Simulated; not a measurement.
CrH8O4: results and run times by method

CrH8O4 has 13 atoms, and is taken here with a charge of +2 and with spin multiplicity 5, which need not be its ground state. A run at the CCSD(T)/def2-SVP level (127 basis functions) needed 26 s, on 4 threads of an Intel Xeon 6975P-C (Granite Rapids), building on an earlier run. Every run below took under a minute.

Neighbour distances: Cr–O 2.04 Å, O–H 0.97 Å. Single points, run with an electronic-structure code. Settings: unrestricted; no search from other starts; started from an earlier run. Each run used 4 threads of an Intel Xeon 6975P-C (Granite Rapids).

Method     Basis                      Energy (hartree)  Correlation energy (hartree)  Wall time  Notes
PBE-D4     def2-TZVP (217 functions)  −1349.26506       –                             2.3 s      also forces
revPBE-D4  def2-TZVP (217 functions)  −1349.63528       –                             2.1 s
r²SCAN-D4  def2-TZVP (217 functions)  −1349.65836       –                             3.8 s
B3LYP-D4   def2-TZVP (217 functions)  −1349.86697       –                             3.5 s
PBE0-D4    def2-TZVP (217 functions)  −1349.30147       –                             3.7 s
MP2        def2-TZVP (217 functions)  −1348.48459       −1.30966                      3.1 s      9 frozen orbitals
RPA@PBE    def2-TZVP (217 functions)  −1349.11381       −2.03274                      4.7 s      9 frozen orbitals
CCSD(T)    def2-SVP (127 functions)   −1347.73819       −1.06716                      26 s       9 frozen orbitals

No ratio to PBE-D4/def2-TZVP is drawn for the higher levels, since the runs differ in settings.

The CCSD(T)/def2-SVP run was launched with:
    dft run in.yaml --threads 4 --pin off --events-out ev --progress --plain --max-ram 8704MiB

Each time is the wall time of a single run on a shared host, where other jobs can slow it. The times of the program are those of a development build of December 2026. Results belong to these settings; their convergence is not shown here.
